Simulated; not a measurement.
# What PBE and CCSD(T) cost for CH7BOSSi

CH7BOSSi has 12 atoms, and is taken here as neutral and with spin multiplicity 1. A run at the CCSD(T)/def2-TZVPP level (275 basis functions) finished in 3.5 min, on 4 threads of an Arm Neoverse V1.

Neighbour distances include: Si–S 2.24 Å, C–S 1.85 Å, B–S 2.01 Å, B–Si 1.96 Å. Single points, run with an electronic-structure code. Each one ran with 4 threads of an Arm Neoverse V1.

| Method | Basis | Energy (hartree) | Correlation energy (hartree) | HOMO–LUMO gap (eV) | Dipole (D) | Wall time | Notes |
| --- | --- | --- | --- | --- | --- | --- | --- |
| PBE-D4 | def2-TZVPP (275 functions) | −829.65270 | – | 4.47 | 1.79 | 3.3 s | also forces |
| r²SCAN-D4 | def2-TZVPP (275 functions) | −830.01177 | – | 4.92 | 1.86 | 6.5 s | also forces |
| PBE0-D4 | def2-TZVPP (275 functions) | −829.72458 | – | 6.34 | – | 3.9 s |  |
| ωB97M-V | def2-TZVPP (275 functions) | −830.02930 | – | 10.17 | 1.97 | 14 s | also forces |
| ωB97X-V | def2-TZVPP (275 functions) | −829.99128 | – | 10.56 | – | 9.0 s |  |
| B2PLYP | def2-TZVPP (275 functions) | −829.77162 | – | – | – | 7.5 s | 13 frozen orbitals |
| MP2 | def2-QZVPP (521 functions) | −828.92875 | −0.90257 | – | – | 30 s | 13 frozen orbitals |
| CCSD(T) | def2-TZVPP (275 functions) | −828.93132 | −0.93169 | – | – | 3.5 min | 13 frozen orbitals |

With matching settings and hardware, r²SCAN-D4/def2-TZVPP took about 2.0 times as long as PBE-D4/def2-TZVPP, and ωB97M-V/def2-TZVPP about 4.1 times. No ratio to PBE-D4/def2-TZVPP is drawn for the other higher levels, since the runs differ in settings.

The CCSD(T)/def2-TZVPP run was launched with `dft run in.yaml --threads 4 --pin off --events-out ev --progress --plain --max-ram 10444MiB`.

Each time is the wall time of a single run on a host shared with other jobs, which makes it rough. The program was a development build of December 2026, and later builds may differ in speed. Unless noted, its times include a search for a lower state from other starts. Results belong to these settings; their convergence is not shown here.
